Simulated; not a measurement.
# What PBE and HSE06 cost for LiAl15N15

The system is a supercell of composition LiAl15N15 with a charge of +1 per cell. A run at the HSE06 level (31 atoms, 1×1×1 shifted k mesh) needed 4.7 s, on one NVIDIA H100 GPU and 2 threads of an AMD EPYC 7R13 (Zen 3), building on an earlier run. Every run below took under ten seconds.

Cell: 31 atoms, edges of 6.260, 6.260 and 10.036 Å, angles of 90°, 90° and 120°, 10.99 Å³ per atom. Single points with forces, computed with an electronic-structure code. Settings: a 1×1×1 shifted k mesh; no spin polarisation. Hardware for each run: one NVIDIA H100 GPU and 2 threads of an AMD EPYC 7R13 (Zen 3).
- PBE (plane waves to 550 eV with PAW): 5.9 s; gap 2.44 eV, largest force 0.011 eV/Å
- r²SCAN (plane waves to 500 eV with PAW): 5.5 s; gap 2.76 eV, largest force 0.197 eV/Å
- HSE06 (plane waves to 420 eV with PAW; started from an earlier run; also populations and analysis of states): 4.7 s; gap 3.58 eV, largest force 0.231 eV/Å

No ratio to PBE is drawn for r²SCAN or HSE06, since the runs differ in settings.

Each time is the wall time of a single run on a host shared with other jobs, which makes it rough. Other jobs may have used the GPU too. The program was a development build of December 2026, and later builds may differ in speed. Gaps lie between the cell's highest filled and lowest empty level on the k mesh. The 1×1×1 mesh is coarse, and a denser one would cost more. The results hold for the settings shown, and need not be converged.
